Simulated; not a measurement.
GePH3: results and run times by method

GePH3 has 5 atoms, and is taken here as neutral and with spin multiplicity 3, which need not be its ground state. A run at the CCSDT(Q)/cc-pVDZ level (60 basis functions) took 92 s, on 1 thread of an Intel Xeon at 2.5 GHz. Every run below took under five minutes.

Neighbour distances: Ge–P 2.31 Å, Ge–H 1.54 Å. Single points, computed with an electronic-structure code. Settings: unrestricted.

Method    Basis                    Energy (hartree)  Correlation energy (hartree)  Wall time  Hardware                                            Notes
PBE       cc-pVDZ (60 functions)   −2419.57802       –                             5.5 s      1 thread, Intel Xeon at 2.5 GHz
r²SCAN    cc-pVDZ (60 functions)   −2420.02373       –                             10 s       1 thread, Intel Xeon at 2.5 GHz
HF        cc-pVDZ (60 functions)   −2417.79265       –                             3.8 s      1 thread, Intel Xeon at 2.5 GHz
B3LYP     cc-pVDZ (60 functions)   −2420.12768       –                             8.0 s      1 thread, Intel Xeon at 2.5 GHz
PBE0      cc-pVDZ (60 functions)   −2419.67006       –                             7.5 s      1 thread, Intel Xeon at 2.5 GHz
ωB97M-V   cc-pVDZ (60 functions)   −2419.90883       –                             18 s       1 thread, Intel Xeon at 2.5 GHz
B2PLYP    cc-pVDZ (60 functions)   −2419.50406       –                             6.5 s      1 thread, Intel Xeon at 2.5 GHz                     19 frozen orbitals
RPA@PBE   cc-pVDZ (60 functions)   −2418.12385       −0.36213                      6.0 s      1 thread, Intel Xeon at 2.5 GHz                     19 frozen orbitals
CCSD(T)   cc-pVDZ (60 functions)   −2418.01474       −0.22209                      14 s       1 thread, Intel Xeon at 2.5 GHz                     19 frozen orbitals
CCSD(T)   cc-pVTZ (119 functions)  −2418.15112       −0.27397                      18 s       1 × NVIDIA H100 + 2 threads, AMD EPYC 7R13 (Zen 3)  19 frozen orbitals; also forces
CCSDT(Q)  cc-pVDZ (60 functions)   −2418.01611       −0.22346                      92 s       1 thread, Intel Xeon at 2.5 GHz                     19 frozen orbitals

No ratio to PBE/cc-pVDZ is drawn for the higher levels, because of different hardware or settings or searches for a lower state. CCSDT(Q)/cc-pVDZ lies 1.37 millihartree below CCSD(T)/cc-pVDZ. A busy host probably lengthened the runs of B3LYP/cc-pVDZ and CCSD(T)/cc-pVTZ.

Another geometry was used too. Neighbour distances: Ge–P 2.31 Å, Ge–H 1.55 to 1.64 Å. The geometry need not be a minimum. Single points, run with an electronic-structure code. Settings: unrestricted. Each run used 1 thread of an Intel Xeon at 2.5 GHz.

Method  Basis                      Energy (hartree)  Correlation energy (hartree)  Wall time  Notes
PBE     cc-pVDZ (60 functions)     −2419.57640       –                             4.5 s
MP2     def2-mTZVP (67 functions)  −2417.96884       −0.15467                      3.5 s      19 frozen orbitals

No ratio is drawn from the two times, since the runs differ in settings.

The CCSDT(Q)/cc-pVDZ run was launched with:
    dft run in.yaml --threads 1 --pin off --events-out ev --progress --plain --max-ram 2393MiB

Each time is the wall time of a single run on a shared host, where other jobs can slow it. Other jobs may have used the GPU too. The times of the program are those of a development build of December 2026. Unless noted, its times include a search for a lower state from other starts. The results hold for the settings shown, and need not be converged.
